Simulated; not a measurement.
# SrBrF: results and run times by method

The system is a crystal of composition SrBrF. A run at the HSE06 level (6 atoms, 4×4×2 k mesh) took 28 s, on 4 threads of an Arm Neoverse N1.

Cell: 6 atoms, space group P4/nmm, edges of 4.218, 4.218 and 7.407 Å, angles of 90°, 21.96 Å³ per atom. Single points with forces and stress, computed with an electronic-structure code. Settings: no spin polarisation.

| Method | Basis | k mesh | Gap (eV) | Pressure (GPa) | Largest force (eV/Å) | Wall time | Hardware | Notes |
| --- | --- | --- | --- | --- | --- | --- | --- | --- |
| PBE | PAW, 420 eV | 4×4×2 | 5.17 | 1.5 | 0.094 | 1.7 s | 4 threads, Arm Neoverse N1 |  |
| r²SCAN | PAW, 500 eV | 6×6×4 | 5.85 | 0.0 | 0.001 | 7.4 s | 4 threads, Arm Neoverse V1 | also bands on a path and fields on a grid |
| HSE06 | PAW, 420 eV | 4×4×2 | 6.47 | 0.5 | 0.041 | 28 s | 4 threads, Arm Neoverse N1 |  |
| PBE0 | PAW, 420 eV | 4×4×2 | 7.17 | 0.4 | 0.039 | 36 s | 4 threads, Intel Xeon Platinum 8259CL (Cascade Lake) | also bands on a path |

On like hardware and at like settings, HSE06 took about 16 times as long as PBE. No ratio to PBE is drawn for r²SCAN or PBE0, since the runs differ in hardware and settings. From PBE to HSE06 the gap goes from 5.17 to 6.47 eV.

Starting cell: 6 atoms, space group P4/nmm, edges of 4.239, 4.239 and 7.579 Å, angles of 90°, 22.70 Å³ per atom. Relaxations of cell and atoms, run with an electronic-structure code. Settings: a 6×6×4 k mesh; no spin polarisation. Each one ran with 4 threads of an Intel Xeon Platinum 8259CL (Cascade Lake).

| Method | Basis | Relaxed volume (Å³/atom) | Gap (eV) | Wall time | Notes |
| --- | --- | --- | --- | --- | --- |
| PBEsol | PAW, 420 eV | 21.21 | 5.04 | 19 s | also fields on a grid |
| r²SCAN | PAW, 500 eV | 21.96 | 5.85 | 36 s |  |

No cost ratio is given, since the runs differ in settings.

The HSE06 run was launched with `dft run input.yaml --threads 4 --pin off --max-ram 4608MiB --backend cpu --events-out ev --progress --plain --runs-dir out`.

Times are wall-clock times, each measured once on a host shared with other jobs, which makes it rough. The times of the program are those of a development build of December 2026. Gaps are read on the k mesh, which can miss the band edges. Results belong to these settings; their convergence is not shown here.
